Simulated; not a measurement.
# Timings for La2S3: PBE and r²SCAN

The system is a crystal of composition La2S3. A run at the r²SCAN level (5 atoms, 6×6×6 k mesh) finished in 16 s, on 1 thread of an Intel Xeon 6975P-C (Granite Rapids). Every run below took under a minute.

Starting cell: 5 atoms, space group R3m, edges of 8.424 Å, angles of 32.5°, 30.75 Å³ per atom. Relaxation of cell and atoms, run with an electronic-structure code. Settings: plane waves to 420 eV with PAW; a 6×6×6 k mesh; no spin polarisation. PBE took 34 s on 1 thread of an Intel Xeon 6975P-C (Granite Rapids). Result: relaxed volume 30.83 Å³/atom, gap 1.99 eV.

Another cell: 5 atoms, space group R3m, edges of 8.424 Å, angles of 32.6°, 30.83 Å³ per atom. Single point with forces and stress, run with an electronic-structure code. Settings: plane waves to 500 eV with PAW; a 6×6×6 k mesh; no spin polarisation. r²SCAN took 16 s on 1 thread of an Intel Xeon 6975P-C (Granite Rapids). Result: gap 2.22 eV, pressure 0.0 GPa, largest force 0.025 eV/Å.

The r²SCAN run was launched with `dft run input.yaml --threads 1 --pin off --max-ram 2560MiB --backend cpu --events-out ev --progress --plain --runs-dir out`.

Each time is the wall time of a single run on a host shared with other jobs, which makes it rough. The program was a development build of December 2026, and later builds may differ in speed. Gaps are read on the k mesh, which can miss the band edges. Results belong to these settings; their convergence is not shown here.
